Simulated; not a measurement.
# Timings for C9H21In: PBE, PBE0 and more

C9H21In has 31 atoms, and is taken here as neutral and with spin multiplicity 3, which need not be its ground state. A run at the PBE0-D4/def2-TZVP level (455 basis functions) took 74 s, on 4 threads of an Arm Neoverse V2.

Neighbour distances: In–C 2.23 to 2.24 Å, C–C 1.53 Å, C–H 1.11 to 1.12 Å. Single points, run with an electronic-structure code. Settings: def2-TZVP (455 functions); unrestricted; no search from other starts; core potential. Hardware for each run: 4 threads of an Arm Neoverse V2.
- PBE-D4 (started from an earlier run): 49 s; energy −545.22196 hartree
- r²SCAN-D4 (started from an earlier run): 1.9 min; energy −545.55782 hartree
- PBE0-D4: 74 s; energy −545.27539 hartree

No ratio to PBE-D4 is drawn for r²SCAN-D4 or PBE0-D4, because of different settings or a start from an earlier run.

The PBE0-D4 run was launched with `dft run in.yaml --threads 4 --pin off --events-out ev --progress --plain --max-ram 6963MiB`.

Times are wall-clock times, each measured once on a host shared with other jobs, which makes it rough. The times of the program are those of a development build of December 2026. The results hold for the settings shown, and need not be converged.
